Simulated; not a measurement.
# Timings for W36CH4S: PBE, r²SCAN and more

The system is a slab of composition W36CH4S. A run at the r²SCAN level (42 atoms, 4×4×1 k mesh) finished in 12 s, on one NVIDIA H100 GPU and 2 threads of an AMD EPYC 7R13 (Zen 3). Every run below took under a minute.

Cell: 42 atoms, edges of 9.480, 8.210 and 23.203 Å, angles of 90°, 90° and 54.7°. Single points with forces, computed with an electronic-structure code. Settings: a 4×4×1 k mesh; no spin polarisation. Each run used one NVIDIA H100 GPU and 2 threads of an AMD EPYC 7R13 (Zen 3).

| Method | Basis | Gap (eV) | Largest force (eV/Å) | Wall time |
| --- | --- | --- | --- | --- |
| PBE | PAW, 420 eV | none | 0.652 | 5.6 s |
| revPBE-D3(BJ) | PAW, 420 eV | none | 0.560 | 6.5 s |
| r²SCAN | PAW, 500 eV | none | 0.723 | 12 s |

No ratio to PBE is drawn for r²SCAN, since the runs differ in settings. The forces show that the atoms are well away from equilibrium.

Each time is the wall time of a single run on a host shared with other jobs, which makes it rough. Other jobs may have used the GPU too. The program was a development build of December 2026, and later builds may differ in speed. The results hold for the settings shown, and need not be converged.
